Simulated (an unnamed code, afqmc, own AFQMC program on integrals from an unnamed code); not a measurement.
# What PBE and CCSD(T) cost for In2H2O2Cl4

In2H2O2Cl4 has 10 atoms, and is taken here as neutral and with spin multiplicity 1. A run at the CCSD(T)/def2-TZVPP level (358 basis functions) finished in 10 s in the unnamed code, on one NVIDIA H100 GPU and 1 thread of an AMD EPYC 7R13 (Zen 3).

Neighbour distances: In–In 3.33 Å, In–Cl 2.33 Å, In–O 2.13 Å, O–H 0.96 to 0.97 Å. Single points, computed with the unnamed code. Settings: core potential. Hardware for each run: one NVIDIA H100 GPU and 1 thread of an AMD EPYC 7R13 (Zen 3).

| Method | Basis | Energy (hartree) | Correlation energy (hartree) | Wall time | Notes |
| --- | --- | --- | --- | --- | --- |
| PBE | def2-TZVP (322 functions) | −2372.25181 | – | 9.5 s | unrestricted |
| r²SCAN | def2-TZVP (322 functions) | −2373.12255 | – | 12 s | unrestricted |
| HF | def2-SVP (162 functions) | −2366.94450 | – | 14 s | unrestricted |
| B3LYP | def2-TZVP (322 functions) | −2373.34745 | – | 8.5 s | unrestricted |
| PBE0 | def2-TZVP (322 functions) | −2372.39898 | – | 8.5 s | unrestricted |
| ωB97M-V | def2-TZVP (322 functions) | −2372.94250 | – | 12 s | unrestricted |
| B2PLYP | def2-TZVP (322 functions) | −2371.99242 | – | 11 s | 40 frozen orbitals; unrestricted |
| MP2 | def2-QZVPP (618 functions) | −2369.34153 | −1.50468 | 11 s | 40 frozen orbitals |
| CCSD(T) | def2-TZVPP (358 functions) | −2369.27278 | −1.49715 | 10 s | 40 frozen orbitals |

No ratio to PBE/def2-TZVP is drawn for the higher levels, because of different settings or searches for a lower state.

The geometry is the same as above. Single point, computed with afqmc (an in-house AFQMC program). Settings: def2-SVP (162 functions); 48 correlated electrons; integrals made beforehand. AFQMC/CISD (phaseless, with the CISD trial state; statistical error 0.96 millihartree) result: energy −2368.04409 hartree.

The CCSD(T)/def2-TZVPP run was launched with `dft run in.yaml --threads 1 --pin off --events-out ev --progress --plain --max-ram 24576MiB --backend cuda --devices 0, --max-vram 18GiB`.

Times are wall-clock times, each measured once on a host shared with other jobs, which makes it rough. Other jobs may have used the GPU too. The times of the unnamed code are those of a development build of December 2026. Unless noted, its times include a search for a lower state from other starts. Results belong to these settings; their convergence is not shown here.
